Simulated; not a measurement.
# The cost of calculations on CH5FS

CH5FS has 8 atoms, and is taken here as neutral and with spin multiplicity 1. A run at the B3LYP-D4/def2-TZVPD level (168 basis functions) needed 5.5 s, on 1 thread of an Intel Xeon 6975P-C (Granite Rapids). Every run below took under ten seconds.

Neighbour distances include: S–F 1.75 Å, C–S 1.83 Å, S–H 1.34 Å, F–H 0.95 Å. Single point with forces, computed with an electronic-structure code. Settings: def2-TZVPD (168 functions). B3LYP-D4 took 5.5 s on 1 thread of an Intel Xeon 6975P-C (Granite Rapids). Result: energy −539.04081 hartree, dipole 1.95 D.

Another geometry was used too. Neighbour distances include: S–F 1.66 Å, C–S 1.80 Å, S–H 1.36 Å, F–H 0.97 Å. Single point with forces, run with an electronic-structure code. Settings: def2-TZVPD (168 functions). LDA took 1.2 s on 1 thread of an AMD EPYC 9R45 (Zen 5). Result: energy −536.60407 hartree, dipole 1.53 D.

The B3LYP-D4 run was launched with `dft run input.yaml --threads 1 --pin off --max-ram 2560MiB --backend cpu --events-out ev --progress --plain --runs-dir out`.

Each time is the wall time of a single run on a shared host, where other jobs can slow it. The program was a development build of December 2026, and later builds may differ in speed. Unless noted, its times include a search for a lower state from other starts. The results hold for the settings shown, and need not be converged.
